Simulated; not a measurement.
# The cost of calculations on CH2BOS

CH2BOS (SMILES OB=[C]S) has 6 atoms, and is taken here as neutral and with spin multiplicity 2. A geometry optimisation at the PBE0-D4/def2-SVP level (70 basis functions) took 74 s, on 1 thread of an Intel Xeon at 2.5 GHz (Skylake/Cascade Lake). Every run below took under five minutes.

Neighbour distances at the start include: C–S 1.67 Å, B–O 1.32 Å, B–C 1.36 Å, S–H 1.36 Å. Geometry optimisations, run with an electronic-structure code. Settings: def2-SVP (70 functions); unrestricted.

| Method | Energy (hartree) | Dipole (D) | Wall time | Hardware |
| --- | --- | --- | --- | --- |
| PBE-D4 | −536.95580 | 2.37 | 7.4 s | 2 threads, Intel Xeon 6975P-C (Granite Rapids) |
| PBE0-D4 | −536.99097 | 2.55 | 74 s | 1 thread, Intel Xeon at 2.5 GHz (Skylake/Cascade Lake) |

No ratio is drawn from the two times, since the runs differ in hardware and settings.

The PBE0-D4 run was launched with `dft run input.yaml --threads 1 --pin off --max-ram 2048MiB --backend cpu --events-out ev --progress --plain --runs-dir out`.

Each time is the wall time of a single run on a shared host, where other jobs can slow it. The times of the program are those of a development build of December 2026. Unless noted, its times include a search for a lower state from other starts. The results hold for the settings shown, and need not be converged.
